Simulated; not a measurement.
# MgS at 2 levels of theory: results, times and hardware

The system is a periodic cell of composition MgS. A run at the HSE06 level (64 atoms, 1×1×1 k mesh) took 37 s, on one NVIDIA H100 GPU and 4 threads of an AMD EPYC 7R13 (Zen 3). Every run below took under a minute.

Cell: 64 atoms, space group Fm-3m, edges of 10.364 Å, angles of 90°, 17.39 Å³ per atom. Single points with forces, populations and analysis of states, run with an electronic-structure code. Settings: a 1×1×1 k mesh; no spin polarisation. Hardware for each run: one NVIDIA H100 GPU and 4 threads of an AMD EPYC 7R13 (Zen 3).

| Method | Basis | Gap (eV) | Wall time |
| --- | --- | --- | --- |
| r²SCAN | PAW, 500 eV | 3.47 | 27 s |
| HSE06 | PAW, 420 eV | 3.83 | 37 s |

No cost ratio is given, since the runs differ in settings.

The HSE06 run was launched with `dft run in.yaml --threads 4 --pin off --max-ram 61750MiB --runs-dir r --events-out ev --progress --plain --backend cuda --devices 0, --max-vram 37GiB`.

Times are wall-clock times, each measured once on a shared host, where other jobs can slow it. Other jobs may have used the GPU too. The times of the program are those of a development build of December 2026. Gaps are read on the k mesh, which can miss the band edges. The results hold for the settings shown, and need not be converged.
